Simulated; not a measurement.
# How long does CCSD(T) take for C6H4F6O2Sn?

C6H4F6O2Sn (SMILES [CH3][Sn-]1[O]C(C(F)(F)F)=CC(C(F)(F)F)=[O+]1) has 19 atoms, and is taken here as neutral and with spin multiplicity 1. A run at the CCSD(T)/def2-TZVPP level (540 basis functions) finished in 1.8 min, on one NVIDIA H100 GPU and 11 threads of an AMD EPYC 7R13 (Zen 3). Every run below took under five minutes.

Neighbour distances include: Sn–O 2.21 Å, Sn–C 2.18 Å, C–F 1.33 Å, C–O 1.25 Å. Single points, computed with an electronic-structure code. Settings: core potential. Hardware for each run: one NVIDIA H100 GPU and 11 threads of an AMD EPYC 7R13 (Zen 3).

| Method | Basis | Energy (hartree) | Correlation energy (hartree) | HOMO–LUMO gap (eV) | Dipole (D) | Wall time | Notes |
| --- | --- | --- | --- | --- | --- | --- | --- |
| BLYP-D4 | def2-TZVPP (540 functions) | −1195.18124 | – | 1.89 | – | 2.2 s |  |
| revPBE-D4 | def2-TZVPP (540 functions) | −1195.12110 | – | 1.93 | – | 2.2 s |  |
| B97M-V | def2-TZVPP (540 functions) | −1195.08654 | – | 2.21 | – | 3.0 s |  |
| r²SCAN-D4 | def2-TZVPP (540 functions) | −1194.98515 | – | 2.16 | 1.11 | 3.0 s | also forces |
| HSE06-D4 | def2-TZVPP (540 functions) | −1194.31544 | – | 2.93 | – | 2.5 s |  |
| PBE0-D4 | def2-TZVPP (540 functions) | −1194.36009 | – | 3.70 | – | 2.1 s |  |
| r²SCAN0-D4 | def2-TZVPP (540 functions) | −1194.81574 | – | 3.88 | – | 2.5 s |  |
| PBE-QIDH | def2-TZVPP (540 functions) | −1194.00891 | – | – | – | 3.6 s | 18 frozen orbitals |
| MP2 | def2-QZVPP (1000 functions) | −1193.40837 | −3.65386 | – | – | 6.5 s | 18 frozen orbitals |
| RPA@PBE | def2-TZVPP (540 functions) | −1194.30074 | −4.79145 | – | – | 5.5 s | 18 frozen orbitals |
| CCSD(T) | def2-TZVPP (540 functions) | −1193.03867 | −3.32807 | – | – | 1.8 min | 18 frozen orbitals |

No ratio to BLYP-D4/def2-TZVPP is drawn for the higher levels, because of different settings or a GPU on a shared host.

The CCSD(T)/def2-TZVPP run was launched with `dft run in.yaml --threads 11 --pin off --events-out ev --progress --plain --max-ram 110592MiB --backend cuda --devices 0, --max-vram 75GiB`.

Each time is the wall time of a single run on a host shared with other jobs, which makes it rough. The program was a development build of December 2026, and later builds may differ in speed. Unless noted, its times include a search for a lower state from other starts. Results belong to these settings; their convergence is not shown here.
